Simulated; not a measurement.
# C2H8BNSi: results and run times by method

C2H8BNSi has 13 atoms, and is taken here with a charge of +1 and with spin multiplicity 2. A run at the ωB97/def2-TZVP level (209 basis functions) took 12 s, on 4 threads of an Arm Neoverse V2.

Neighbour distances include: Si–N 1.73 Å, C–N 1.39 Å, C–C 1.35 Å, B–C 1.54 Å. Single point with forces, computed with an electronic-structure code. Settings: def2-SVPD (168 functions); unrestricted. revPBE took 4.1 s on 4 threads of an Arm Neoverse V2. Result: energy −449.47366 hartree.

Another geometry was used too. Neighbour distances include: Si–N 1.59 Å, C–N 1.28 Å, C–C 1.24 Å, B–C 1.42 Å. The geometry need not be a minimum. Single point with forces, run with an electronic-structure code. Settings: def2-TZVP (209 functions); unrestricted. ωB97 took 12 s on 4 threads of an Arm Neoverse V2. Result: energy −449.69123 hartree.

The ωB97/def2-TZVP run was launched with `dft run in.yaml --threads 4 --pin off --events-out ev --progress --plain --max-ram 10444MiB`.

Times are wall-clock times, each measured once on a shared host, where other jobs can slow it. The program was a development build of December 2026, and later builds may differ in speed. Unless noted, its times include a search for a lower state from other starts. Results belong to these settings; their convergence is not shown here.
